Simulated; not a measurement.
# Si3NH8Cl at 3 levels of theory: results, times and hardware

Si3NH8Cl (SMILES N[SiH](Cl)[SiH2][SiH3]) has 13 atoms, and is taken here as neutral and with spin multiplicity 1. A run at the CCSD(T)/def2-SVP level (126 basis functions) finished in 8.4 s, on 2 threads of an Intel Xeon 6975P-C (Granite Rapids).

Neighbour distances include: Si–Cl 2.11 Å, Si–Si 2.34 to 2.35 Å, Si–N 1.72 Å, Si–H 1.49 to 1.50 Å. Single points, computed with an electronic-structure code. Each one ran with 2 threads of an Intel Xeon 6975P-C (Granite Rapids).

| Method | Basis | Energy (hartree) | Correlation energy (hartree) | Wall time | Notes |
| --- | --- | --- | --- | --- | --- |
| MP2 | def2-TZVPP (311 functions) | −1386.33761 | −0.77964 | 8.1 s | 21 frozen orbitals |
| CCSD(T) | def2-SVP (126 functions) | −1385.71797 | −0.69820 | 8.4 s | 21 frozen orbitals |

No ratio is drawn from the two times, since the runs differ in settings.

Another geometry was used too. Neighbour distances include: Si–Cl 2.04 Å, Si–Si 2.31 Å, Si–N 1.72 Å, Si–H 1.46 to 1.48 Å. Single point, run with an electronic-structure code. Settings: def2-SVP (126 functions); no search from other starts. r²SCAN-D4 took 2.0 s on 2 threads of an Intel Xeon 6975P-C (Granite Rapids). Result: energy −1387.70578 hartree, HOMO–LUMO gap 5.30 eV.

The CCSD(T)/def2-SVP run was launched with `dft run input.yaml --threads 2 --pin off --max-ram 5220MiB --events-out events.jsonl --progress --plain --runs-dir runs`.

Each time is the wall time of a single run on a shared host, where other jobs can slow it. The program was a development build of December 2026, and later builds may differ in speed. Unless noted, its times include a search for a lower state from other starts. The results hold for the settings shown, and need not be converged.
